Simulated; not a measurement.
# What PBE and r²SCAN cost for Nb2Sb3F

The system is a crystal of composition Nb2Sb3F. A run at the r²SCAN level (6 atoms, 10×6×4 k mesh) finished in 75 s, on 1 thread of an Intel Xeon Platinum 8259CL (Cascade Lake). Every run below took under five minutes.

Cell: 6 atoms, space group Pmm2, edges of 2.984, 5.160 and 9.605 Å, angles of 90°, 24.65 Å³ per atom. Single points with forces and stress, run with an electronic-structure code. Settings: a 10×6×4 k mesh; no spin polarisation. Each one ran with 1 thread of an Intel Xeon Platinum 8259CL (Cascade Lake).

| Method | Basis | Gap (eV) | Pressure (GPa) | Largest force (eV/Å) | Wall time | Notes |
| --- | --- | --- | --- | --- | --- | --- |
| PBE | PAW, 420 eV | none | 0.0 | 0.002 | 3.9 min | also bands on a path, DOS, Bader charges and populations |
| r²SCAN | PAW, 500 eV | none | −1.4 | 0.193 | 75 s |  |

No cost ratio is given, since the runs differ in settings.

The r²SCAN run was launched with `dft run input.yaml --threads 1 --pin off --max-ram 2560MiB --backend cpu --events-out ev --progress --plain --runs-dir out`.

Times are wall-clock times, each measured once on a shared host, where other jobs can slow it. The program was a development build of December 2026, and later builds may differ in speed. Results belong to these settings; their convergence is not shown here.
